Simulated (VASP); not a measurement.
Timings for FeSe2: LDA and r²SCAN

The system is a crystal of composition FeSe2. A run at the r²SCAN+U level (3 atoms, 5×5×5 k mesh) finished in 1.9 min in VASP, with 1 MPI rank on an Intel Xeon Platinum 8375C (Ice Lake). Every run below took under five minutes.

Cell: 3 atoms, space group Fm-3m, edges of 4.347 Å, angles of 60°, 19.36 Å³ per atom. Single points with populations, run with VASP 6.6.1. Settings: a 5×5×5 k mesh; spin-polarised.

Method    Basis                 Gap (eV)  Pressure (GPa)  Net moment (μB)  Wall time  Hardware                                          Notes
LDA       PAW (Fe, Se), 520 eV  –         −2.6            4.00             14 s       1 MPI rank, AMD EPYC 9R45 (Zen 5)                 total moment held
r²SCAN+U  PAW (Fe, Se), 660 eV  none      −0.5            1.22             1.9 min    1 MPI rank, Intel Xeon Platinum 8375C (Ice Lake)  U = 3 eV on Fe; also fields on a grid

No cost ratio is given, since the runs differ in hardware and settings. The time of r²SCAN+U includes a first step with PBE, which took 42 s.

Each step of the r²SCAN+U run was launched with:
    mpirun -np 1 vasp_std > vasp.out

Each time is the wall time of a single run on a shared host, where other jobs can slow it. The results hold for the settings shown, and need not be converged.
